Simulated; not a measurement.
# Timings for CH5Si2: PBE, CCSD(T) and more

CH5Si2 has 8 atoms, and is taken here with a charge of −1 and with spin multiplicity 1. A run at the CCSD(T)/def2-TZVPPD level (218 basis functions) needed 52 s, on 2 threads of an Arm Neoverse V2.

Neighbour distances: Si–C 1.80 Å, Si–H 1.51 Å, C–H 1.10 Å. Single points, run with an electronic-structure code. Settings: def2-TZVPPD (218 functions). Each one ran with 2 threads of an Arm Neoverse V2.
- PBE-D4: 2.9 s; energy −619.72998 hartree
- r²SCAN-D4: 4.9 s; energy −619.99942 hartree
- B3LYP-D4: 2.9 s; energy −620.13891 hartree
- PBE0-D4: 3.4 s; energy −619.78161 hartree, HOMO–LUMO gap 2.59 eV
- ωB97M-V: 11 s; energy −619.99167 hartree
- CCSD(T) (11 frozen orbitals): 52 s; energy −619.08644 hartree, correlation energy −0.51237 hartree

At the same numerical settings on the same kind of machine, r²SCAN-D4 took about 1.7 times as long as PBE-D4, ωB97M-V about 3.8 times and CCSD(T) about 18 times.

The CCSD(T) run was launched with `dft run in.yaml --threads 2 --pin off --events-out ev --progress --plain --max-ram 4352MiB`.

Times are wall-clock times, each measured once on a shared host, where other jobs can slow it. The program was a development build of December 2026, and later builds may differ in speed. Unless noted, its times include a search for a lower state from other starts. Results belong to these settings; their convergence is not shown here.
